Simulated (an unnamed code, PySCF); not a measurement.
# C4H11B2N at 4 levels of theory: results, times and hardware

C4H11B2N (SMILES CBNBC=CC) has 18 atoms, and is taken here as neutral and with spin multiplicity 1. A run at the CCSD(T)/def2-SVP level (153 basis functions) needed 38 s in the unnamed code, on 4 threads of an Arm Neoverse V1.

Neighbour distances include: C–C 1.35 to 1.50 Å, B–N 1.42 to 1.43 Å, B–C 1.55 to 1.57 Å, N–H 1.02 Å. Single points, computed with the unnamed code. Each one ran with 4 threads of an Arm Neoverse V1.
- MP2 (def2-TZVPP, 371 functions; 7 frozen orbitals): 9.6 s; energy −262.94617 hartree, correlation energy −1.07985 hartree
- CCSD(T) (def2-SVP, 153 functions; 7 frozen orbitals): 38 s; energy −262.57754 hartree, correlation energy −0.99690 hartree

No ratio is drawn from the two times, since the runs differ in settings.

Another geometry was used too. Neighbour distances include: B–N 1.41 Å, C–C 1.33 to 1.49 Å, B–C 1.56 to 1.58 Å, N–H 1.01 Å. NMR calculation with field gradients, run with PySCF 2.14.0 (with in-house routines). Settings: pcSseg-1 (174 functions); density fitting; PBE0. Result: mean C shielding 104.3 ppm, mean H shielding 28.08 ppm, HOMO–LUMO gap 6.26 eV.

A busy host probably lengthened the run of PBE0.

Another geometry was used too. Neighbour distances include: C–C 1.34 to 1.49 Å, B–N 1.41 to 1.42 Å, B–C 1.55 to 1.58 Å, N–H 1.01 Å. Single point, run with the unnamed code. Settings: def2-SVP (153 functions); no search from other starts. r²SCAN-D4 took 2.0 s on 4 threads of an Arm Neoverse V1. Result: energy −263.19771 hartree.

The CCSD(T)/def2-SVP run was launched with `dft run input.yaml --threads 4 --pin off --max-ram 7830MiB --events-out events.jsonl --progress --plain --runs-dir runs`.

Times are wall-clock times, each measured once on a shared host, where other jobs can slow it. The times of the unnamed code are those of a development build of December 2026. Unless noted, its times include a search for a lower state from other starts. The results hold for the settings shown, and need not be converged.
